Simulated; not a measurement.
# C2H8BFO at 11 levels of theory: results, times and hardware

C2H8BFO has 13 atoms, and is taken here as neutral and with spin multiplicity 1. A run at the CCSD(T)/def2-TZVPP level (267 basis functions) needed 3.7 min, on 4 threads of an Arm Neoverse V2. Every run below took under five minutes.

Neighbour distances: B–F 1.38 Å, B–C 1.58 Å, O–H 0.96 Å, C–H 1.09 to 1.10 Å. No bond of normal length joins C2H6BF and H2O, which come within 1.88 Å. Single points, computed with an electronic-structure code. Each one ran with 4 threads of an Arm Neoverse V2.

| Method | Basis | Energy (hartree) | Correlation energy (hartree) | HOMO–LUMO gap (eV) | Dipole (D) | Wall time | Notes |
| --- | --- | --- | --- | --- | --- | --- | --- |
| LDA | def2-TZVPP (267 functions) | −278.90685 | – | 5.64 | – | 1.1 s |  |
| BLYP-D4 | def2-TZVPP (267 functions) | −281.07090 | – | 5.51 | – | 1.9 s |  |
| B97M-V | def2-TZVPP (267 functions) | −281.10079 | – | 6.35 | – | 8.0 s |  |
| r²SCAN-D4 | def2-TZVPP (267 functions) | −281.00100 | – | 6.68 | 2.97 | 4.4 s | also forces |
| CAM-B3LYP-D4 | def2-TZVPP (267 functions) | −281.04253 | – | 10.28 | – | 2.9 s |  |
| HSE06-D4 | def2-TZVPP (267 functions) | −280.82239 | – | 7.27 | – | 2.6 s |  |
| PBE0-D4 | def2-TZVPP (267 functions) | −280.83765 | – | 8.05 | – | 2.4 s |  |
| B2PLYP | def2-TZVPP (267 functions) | −280.93838 | – | – | – | 4.7 s | 5 frozen orbitals |
| MP2 | def2-QZVPP (525 functions) | −280.63943 | −1.05084 | – | – | 27 s | 5 frozen orbitals |
| RPA@PBE | def2-TZVPP (267 functions) | −281.09777 | −1.57368 | – | – | 6.0 s | 5 frozen orbitals |
| CCSD(T) | def2-TZVPP (267 functions) | −280.62611 | −1.05017 | – | – | 3.7 min | 5 frozen orbitals |

With matching settings and hardware, B2PLYP/def2-TZVPP took about 4.1 times as long as LDA/def2-TZVPP, RPA@PBE/def2-TZVPP about 5.2 times and CCSD(T)/def2-TZVPP about 190 times. No ratio to LDA/def2-TZVPP is drawn for r²SCAN-D4/def2-TZVPP or MP2/def2-QZVPP, since the runs differ in settings.

The CCSD(T)/def2-TZVPP run was launched with `dft run in.yaml --threads 4 --pin off --events-out ev --progress --plain --max-ram 10444MiB`.

Each time is the wall time of a single run on a host shared with other jobs, which makes it rough. The times of the program are those of a development build of December 2026. Unless noted, its times include a search for a lower state from other starts. The results hold for the settings shown, and need not be converged.
